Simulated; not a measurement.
# Timings for KYTe2: PBE, HSE06 and more

The system is a crystal of composition KYTe2. A run at the HSE06 level (4 atoms, 4×4×4 k mesh) took 1.9 min, on 2 threads of an Intel Xeon Platinum 8488C (Sapphire Rapids).

Cell: 4 atoms, space group P4/mmm, edges of 4.617, 4.617 and 6.294 Å, angles of 90°, 33.54 Å³ per atom. Single points with forces, stress, bands on a path and fields on a grid, computed with an electronic-structure code. Settings: no spin polarisation. Each one ran with 2 threads of an Intel Xeon Platinum 8488C (Sapphire Rapids).

| Method | Basis | k mesh | Gap (eV) | Pressure (GPa) | Wall time |
| --- | --- | --- | --- | --- | --- |
| PBE | PAW, 420 eV | 6×6×4 | none | 0.3 | 5.7 s |
| r²SCAN | PAW, 500 eV | 6×6×4 | 0.23 | 0.0 | 7.8 s |
| HSE06 | PAW, 420 eV | 4×4×4 | 0.56 | −0.2 | 1.9 min |
| PBE0 | PAW, 420 eV | 4×4×4 | 1.21 | −0.3 | 2.0 min |

No ratio to PBE is drawn for r²SCAN, HSE06 or PBE0, since the runs differ in settings.

The starting cell is the same as above. Relaxation of cell and atoms, run with an electronic-structure code. Further output: fields on a grid. Settings: plane waves to 420 eV with PAW; a 4×4×4 k mesh; no spin polarisation. HSE06 took 3.0 min on 2 threads of an Intel Xeon Platinum 8488C (Sapphire Rapids). Result: relaxed volume 33.36 Å³/atom, gap 0.57 eV.

Starting cell: 4 atoms, space group P4/mmm, edges of 4.625, 4.625 and 6.311 Å, angles of 90°, 33.76 Å³ per atom. Relaxations of cell and atoms, computed with an electronic-structure code. Settings: a 6×6×4 k mesh; no spin polarisation. Hardware for each run: 2 threads of an Intel Xeon Platinum 8488C (Sapphire Rapids).

| Method | Basis | Relaxed volume (Å³/atom) | Gap (eV) | Wall time | Notes |
| --- | --- | --- | --- | --- | --- |
| LDA | PAW, 420 eV | 30.88 | none | 13 s | also fields on a grid |
| r²SCAN | PAW, 500 eV | 33.54 | 0.23 | 19 s |  |

No ratio is drawn from the two times, since the runs differ in settings.

The HSE06 (single point) run was launched with `dft run input.yaml --threads 2 --pin off --max-ram 2211MiB --backend cpu --events-out ev --progress --plain --runs-dir out`.

Times are wall-clock times, each measured once on a host shared with other jobs, which makes it rough. The times of the program are those of a development build of December 2026. Gaps are read on the k mesh, which can miss the band edges. The results hold for the settings shown, and need not be converged.
